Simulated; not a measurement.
# The cost of calculations on C2H2FSi

C2H2FSi (SMILES F[CH]C=[Si]) has 6 atoms, and is taken here as neutral and with spin multiplicity 2. A run at the r²SCAN-D4/def2-SVP level (70 basis functions) took 6.6 s, on 1 thread of an Arm Neoverse V1. Every run below took under ten seconds.

Neighbour distances: Si–C 1.86 Å, C–F 1.36 Å, C–C 1.34 Å, C–H 1.08 Å. Single points, run with an electronic-structure code. Settings: unrestricted. Each run used 1 thread of an Arm Neoverse V1.
- r²SCAN-D4 (def2-SVP, 70 functions; no search from other starts): 6.6 s; energy −466.29105 hartree
- HF (STO-3G, 26 functions): 0.52 s; energy −459.49525 hartree

No ratio is drawn from the two times, since the runs differ in settings. ⟨S²⟩ of the unrestricted determinant reaches 1.04, against 0.75 for a pure spin state.

The r²SCAN-D4/def2-SVP run was launched with `dft run input.yaml --threads 1 --pin off --max-ram 2610MiB --events-out events.jsonl --progress --plain --runs-dir runs`.

Each time is the wall time of a single run on a shared host, where other jobs can slow it. The program was a development build of December 2026, and later builds may differ in speed. Unless noted, its times include a search for a lower state from other starts. Results belong to these settings; their convergence is not shown here.
